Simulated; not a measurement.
# The cost of calculations on C3H9Si

C3H9Si (SMILES [CH2]C[SiH2]C) has 13 atoms, and is taken here as neutral and with spin multiplicity 2. A run at the r²SCAN-D4/def2-SVP level (105 basis functions) took 2.8 s, on 2 threads of an Arm Neoverse V2.

Neighbour distances: Si–C 1.90 to 1.94 Å, C–C 1.45 Å, Si–H 1.47 Å, C–H 1.07 to 1.09 Å. Single points, computed with an electronic-structure code. Settings: unrestricted. Each run used 2 threads of an Arm Neoverse V2.

| Method | Basis | Energy (hartree) | Wall time | Notes |
| --- | --- | --- | --- | --- |
| r²SCAN-D4 | def2-SVP (105 functions) | −408.89167 | 2.8 s | no search from other starts |
| HF | STO-3G (33 functions) | −403.03386 | 0.16 s |  |

No ratio is drawn from the two times, since the runs differ in settings.

The r²SCAN-D4/def2-SVP run was launched with `dft run input.yaml --threads 2 --pin off --max-ram 4350MiB --events-out events.jsonl --progress --plain --runs-dir runs`.

Times are wall-clock times, each measured once on a shared host, where other jobs can slow it. The program was a development build of December 2026, and later builds may differ in speed. Unless noted, its times include a search for a lower state from other starts. The results hold for the settings shown, and need not be converged.
